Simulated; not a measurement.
How long does CCSD(T) take for C2H5AlBF?

C2H5AlBF (SMILES B[C](=C)[AlH][F]) has 10 atoms, and is taken here as neutral and with spin multiplicity 1. A run at the CCSD(T)/def2-TZVPP level (236 basis functions) finished in 3.0 min, on 2 threads of an Intel Xeon Platinum 8581C (Emerald Rapids). Every run below took under five minutes.

Neighbour distances include: Al–F 1.65 Å, Al–C 1.94 Å, C–C 1.35 Å, B–C 1.55 Å. Single points, run with an electronic-structure code. Hardware for each run: 2 threads of an Intel Xeon Platinum 8581C (Emerald Rapids).

Method      Basis                       Energy (hartree)  Correlation energy (hartree)  HOMO–LUMO gap (eV)  Dipole (D)  Wall time  Notes
LDA         def2-TZVPP (236 functions)  −443.72311        –                             3.08                –           1.1 s
revPBE-D4   def2-TZVPP (236 functions)  −446.35575        –                             3.33                –           1.8 s
B97M-V      def2-TZVPP (236 functions)  −446.38147        –                             3.87                –           6.0 s
r²SCAN-D4   def2-TZVPP (236 functions)  −446.32204        –                             3.76                2.45        3.4 s      also forces
HSE06-D4    def2-TZVPP (236 functions)  −446.09649        –                             4.75                –           2.7 s
PBE0-D4     def2-TZVPP (236 functions)  −446.11381        –                             5.53                –           2.4 s
r²SCAN0-D4  def2-TZVPP (236 functions)  −446.29642        –                             5.83                –           3.6 s
B2PLYP      def2-TZVPP (236 functions)  −446.19405        –                             –                   –           4.7 s      9 frozen orbitals
MP2         def2-QZVPP (448 functions)  −445.63647        −0.79962                      –                   –           19 s       9 frozen orbitals
RPA@PBE     def2-TZVPP (236 functions)  −446.00358        −1.23749                      –                   –           4.3 s      9 frozen orbitals
CCSD(T)     def2-TZVPP (236 functions)  −445.62987        −0.80994                      –                   –           3.0 min    9 frozen orbitals

With matching settings and hardware, B2PLYP/def2-TZVPP took about 4.2 times as long as LDA/def2-TZVPP, RPA@PBE/def2-TZVPP about 3.9 times and CCSD(T)/def2-TZVPP about 170 times. No ratio to LDA/def2-TZVPP is drawn for r²SCAN-D4/def2-TZVPP or MP2/def2-QZVPP, since the runs differ in settings.

The CCSD(T)/def2-TZVPP run was launched with:
    dft run in.yaml --threads 2 --pin off --events-out ev --progress --plain --max-ram 4352MiB

Each time is the wall time of a single run on a shared host, where other jobs can slow it. The program was a development build of December 2026, and later builds may differ in speed. Unless noted, its times include a search for a lower state from other starts. The results hold for the settings shown, and need not be converged.
